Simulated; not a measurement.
# MgB2NH2Cl: results and run times by method

MgB2NH2Cl has 7 atoms, and is taken here as neutral and with spin multiplicity 1. A run at the CCSD(T)/def2-SVP level (88 basis functions) finished in 18 s, on 1 thread of an AMD EPYC (Zen 3). Every run below took under a minute.

Neighbour distances include: Mg–Cl 2.20 Å, Mg–N 1.89 Å, B–N 1.27 Å, B–B 1.66 Å. Single points, computed with an electronic-structure code. Hardware for each run: 1 thread of an AMD EPYC (Zen 3).
- PBE0 (def2-TZVPD, 210 functions; also forces): 28 s; energy −765.67601 hartree, HOMO–LUMO gap 5.20 eV, dipole 1.68 D
- MP2 (def2-TZVPP, 195 functions; 9 frozen orbitals): 12 s; energy −765.01322 hartree, correlation energy −0.76413 hartree
- CCSD(T) (def2-SVP, 88 functions; 9 frozen orbitals): 18 s; energy −764.43537 hartree, correlation energy −0.53169 hartree

No ratio to PBE0/def2-TZVPD is drawn for MP2/def2-TZVPP or CCSD(T)/def2-SVP, since the runs differ in settings.

Another geometry was used too. Neighbour distances include: Mg–Cl 2.13 Å, Mg–N 1.87 Å, B–N 1.26 Å, B–B 1.62 Å. Single point, computed with an electronic-structure code. Settings: def2-SVP (88 functions); no search from other starts. r²SCAN-D4 took 6.3 s on 1 thread of an AMD EPYC (Zen 3). Result: energy −765.59174 hartree.

The CCSD(T)/def2-SVP run was launched with `dft run input.yaml --threads 1 --pin off --max-ram 2610MiB --events-out events.jsonl --progress --plain --runs-dir runs`.

Each time is the wall time of a single run on a shared host, where other jobs can slow it. The times of the program are those of a development build of December 2026. Unless noted, its times include a search for a lower state from other starts. The results hold for the settings shown, and need not be converged.
